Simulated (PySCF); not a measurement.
# What WP04 and PBE0 cost for C3H11OSSi

C3H11OSSi (SMILES C[S+](C)CO[SiH3]) has 17 atoms, and is taken here with a charge of +1 and with spin multiplicity 1. An NMR calculation at the PBE0/pcSseg-1 level (171 basis functions) finished in 21 s in PySCF, on 1 thread of an Arm Neoverse V1. Every run below took under a minute.

Neighbour distances include: C–S 1.81 to 1.90 Å, Si–O 1.68 Å, C–O 1.34 Å, Si–H 1.45 to 1.47 Å. NMR calculations, run with PySCF 2.14.0 (with in-house routines). Settings: density fitting. Hardware for each run: 1 thread of an Arm Neoverse V1.

| Method | Basis | Mean C shielding (ppm) | Mean H shielding (ppm) | HOMO–LUMO gap (eV) | Wall time | Notes |
| --- | --- | --- | --- | --- | --- | --- |
| PBE0 | pcSseg-1 (171 functions) | 138.0 | 27.79 | 7.84 | 21 s | also field gradients |
| WP04 | STO-3G (49 functions) | 182.0 | 29.83 | 7.33 | 4.2 s |  |

No ratio is drawn from the two times, since the runs differ in settings.

Times are wall-clock times, each measured once on a shared host, where other jobs can slow it. Results belong to these settings; their convergence is not shown here.
